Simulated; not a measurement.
# What PBE and CCSD(T) cost for CH7AlN2O

CH7AlN2O (SMILES C[NH][Al]([NH2])[OH]) has 12 atoms, and is taken here as neutral and with spin multiplicity 1. A run at the CCSD(T)/def2-TZVPP level (264 basis functions) took 3.7 min, on 4 threads of an Arm Neoverse V1. Every run below took under five minutes.

Neighbour distances include: Al–O 1.70 Å, Al–N 1.76 to 1.77 Å, C–N 1.45 Å, O–H 0.95 Å. Single points, computed with an electronic-structure code. Each run used 4 threads of an Arm Neoverse V1.

| Method | Basis | Energy (hartree) | Correlation energy (hartree) | HOMO–LUMO gap (eV) | Dipole (D) | Wall time | Notes |
| --- | --- | --- | --- | --- | --- | --- | --- |
| PBE-D4 | def2-TZVPP (264 functions) | −469.30803 | – | 4.38 | 1.31 | 2.9 s | also forces |
| r²SCAN-D4 | def2-TZVPP (264 functions) | −469.56573 | – | 5.18 | 1.35 | 6.0 s | also forces |
| B3LYP-D4 | def2-TZVPP (264 functions) | −469.75718 | – | 6.04 | 1.38 | 6.5 s | also forces |
| PBE0-D4 | def2-TZVPP (264 functions) | −469.34468 | – | 6.59 | – | 4.0 s |  |
| ωB97X-V | def2-TZVPP (264 functions) | −469.59985 | – | 10.91 | – | 10 s |  |
| B2PLYP | def2-TZVPP (264 functions) | −469.42830 | – | – | – | 7.5 s | 9 frozen orbitals |
| MP2 | def2-QZVPP (508 functions) | −468.87463 | −0.99145 | – | – | 35 s | 9 frozen orbitals |
| CCSD(T) | def2-TZVPP (264 functions) | −468.85330 | −0.98949 | – | – | 3.7 min | 9 frozen orbitals |

At the same numerical settings on the same kind of machine, r²SCAN-D4/def2-TZVPP took about 2.1 times as long as PBE-D4/def2-TZVPP, and B3LYP-D4/def2-TZVPP about 2.3 times. No ratio to PBE-D4/def2-TZVPP is drawn for the other higher levels, since the runs differ in settings.

The CCSD(T)/def2-TZVPP run was launched with `dft run in.yaml --threads 4 --pin off --events-out ev --progress --plain --max-ram 10444MiB`.

Each time is the wall time of a single run on a shared host, where other jobs can slow it. The program was a development build of December 2026, and later builds may differ in speed. Unless noted, its times include a search for a lower state from other starts. The results hold for the settings shown, and need not be converged.
